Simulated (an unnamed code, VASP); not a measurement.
CaCl2: results and run times by method

The system is a slab of composition CaCl2. A run at the HSE06 level (3 atoms, 6×6×1 k mesh) finished in 53 s in the unnamed code, on one NVIDIA H100 GPU and 2 threads of an AMD EPYC 7R13 (Zen 3).

Cell: 3 atoms, edges of 3.906, 3.906 and 30.661 Å, angles of 90°, 90° and 120°. Single points with forces, stress and bands on a path, run with the unnamed code. Settings: no spin polarisation.

Method  Basis        k mesh   Gap (eV)  Largest force (eV/Å)  Wall time  Hardware                                            Notes
PBE     PAW, 420 eV  12×12×1  4.81      0.059                 8.6 s      2 threads, AMD EPYC 7R13 (Zen 3)
r²SCAN  PAW, 500 eV  12×12×1  5.27      0.000                 16 s       2 threads, AMD EPYC 7R13 (Zen 3)                    also fields on a grid
HSE06   PAW, 420 eV  6×6×1    6.24      0.027                 53 s       1 × NVIDIA H100 + 2 threads, AMD EPYC 7R13 (Zen 3)
PBE0    PAW, 420 eV  6×6×1    6.99      0.030                 44 s       1 × NVIDIA H100 + 2 threads, AMD EPYC 7R13 (Zen 3)

No ratio to PBE is drawn for r²SCAN, HSE06 or PBE0, since the runs differ in hardware or settings.

Another structure of this composition, at the start: 3 atoms, edges of 3.935, 3.935 and 30.661 Å, angles of 90°, 90° and 120°. Relaxations of the atoms and part of the cell, run with the unnamed code. Settings: a 6×6×1 k mesh; no spin polarisation. Hardware for each run: one NVIDIA H100 GPU and 2 threads of an AMD EPYC 7R13 (Zen 3).

Method  Basis        Gap (eV)  Wall time  Notes
LDA     PAW, 420 eV  4.60      50 s       also fields on a grid
r²SCAN  PAW, 500 eV  5.27      35 s

No cost ratio is given, since the runs differ in settings.

Cell: 3 atoms, edges of 3.906, 3.906 and 30.661 Å, angles of 90°, 90° and 120°. Single points with forces and stress, run with VASP 6.6.1. Settings: no spin polarisation.

Method  Basis                    k mesh   Gap (eV)  Largest force (eV/Å)  Hardware                      Notes
PBE     PAW (Ca_sv, Cl), 400 eV  12×12×1  4.82      0.080                 1 MPI rank, AMD EPYC (Zen 5)  also fields on a grid
r²SCAN  PAW (Ca_sv, Cl), 440 eV  6×6×1    5.28      0.029                 1 MPI rank, AMD EPYC (Zen 5)  also fields on a grid
PBE0    PAW (Ca_sv, Cl), 400 eV  6×6×1    7.01      0.006                 1 MPI rank, Intel Xeon

The starting cell is the same as just above. Relaxation of the atoms and part of the cell, computed with the unnamed code. Settings: plane waves to 420 eV with PAW; a 6×6×1 k mesh; no spin polarisation. HSE06 took 2.5 min on one NVIDIA H100 GPU and 2 threads of an AMD EPYC 7R13 (Zen 3). Result: gap 6.22 eV.

Each step of the PBE0 (VASP) run was launched with:
    mpirun -np 1 vasp_std > vasp.out

Times are wall-clock times, each measured once on a host shared with other jobs, which makes it rough. Other jobs may have used the GPU too. The times of the unnamed code are those of a development build of December 2026. Gaps lie between the cell's highest filled and lowest empty level on the k mesh. The results hold for the settings shown, and need not be converged.
